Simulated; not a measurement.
# BC31 at 4 levels of theory: results, times and hardware

The system is a supercell of composition BC31. A run at the HSE06 level (32 atoms, 1×1×1 shifted k mesh) finished in 15 s, on one NVIDIA H100 GPU and 2 threads of an AMD EPYC 7R13 (Zen 3), building on an earlier run. Every run below took under a minute.

Cell: 32 atoms, edges of 6.186 Å, angles of 109.5°, 5.70 Å³ per atom. Single points with forces, computed with an electronic-structure code. Settings: a 1×1×1 shifted k mesh; spin-polarised; total moment held. Each one ran with one NVIDIA H100 GPU and 2 threads of an AMD EPYC 7R13 (Zen 3).

| Method | Basis | Gap (eV) | Largest force (eV/Å) | Net moment (μB) | Wall time | Notes |
| --- | --- | --- | --- | --- | --- | --- |
| LDA | PAW (an earlier set), 420 eV | 0.32 | 0.099 | 1.00 | 1.9 s |  |
| PBE | PAW (an earlier set), 550 eV | 0.42 | 0.001 | 1.00 | 1.6 s |  |
| r²SCAN | PAW (an earlier set), 500 eV | 0.69 | 0.204 | 1.00 | 2.8 s |  |
| HSE06 | PAW (an earlier set), 420 eV | – | 0.476 | – | 15 s | started from an earlier run; also populations, field gradients and analysis of states |

No ratio to PBE is drawn for r²SCAN or HSE06, since the runs differ in settings. At one k point in this cell, the results of HSE06 may be off.

Times are wall-clock times, each measured once on a shared host, where other jobs can slow it. Other jobs may have used the GPU too. The times of the program are those of a development build of December 2026. With spin, its times can include a search for a lower state. Gaps lie between the cell's highest filled and lowest empty level on the k mesh. The 1×1×1 mesh is coarse, and a denser one would cost more. The results hold for the settings shown, and need not be converged.
